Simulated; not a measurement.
Timings for C2HClFIn: PBE, CCSD(T) and more

C2HClFIn has 6 atoms, and is taken here with a charge of −1 and with spin multiplicity 2. A run at the CCSD(T)/def2-SVP level (91 basis functions) took 66 s, on 1 thread of an Arm Neoverse V2.

Neighbour distances include: In–Cl 2.47 Å, In–F 2.01 Å, In–C 2.21 Å, C–C 1.23 Å. Single points, computed with an electronic-structure code. Settings: def2-SVP (91 functions); unrestricted; core potential. Each run used 1 thread of an Arm Neoverse V2.

Method   Energy (hartree)  Correlation energy (hartree)  Wall time  Notes
PBE      −826.38118        –                             4.5 s
SVWN5    −823.62090        –                             2.1 s
r²SCAN   −826.72193        –                             14 s
HF       −824.24332        –                             5.4 s
B3LYP    −826.84568        –                             6.9 s
PBE0-D4  −826.42766        –                             7.2 s
ωB97M-V  −826.64073        –                             29 s
MP2      −824.88467        −0.64135                      4.8 s      12 frozen orbitals
CCSD(T)  −824.93345        −0.69013                      66 s       12 frozen orbitals

No ratio to PBE is drawn for the higher levels, because of different settings or searches for a lower state. MP2 gives 93 % of the correlation energy of CCSD(T).

The CCSD(T) run was launched with:
    dft run input.yaml --threads 1 --pin off --max-ram 3480MiB --events-out events.jsonl --progress --plain --runs-dir runs

Times are wall-clock times, each measured once on a shared host, where other jobs can slow it. The program was a development build of December 2026, and later builds may differ in speed. Unless noted, its times include a search for a lower state from other starts. The results hold for the settings shown, and need not be converged.
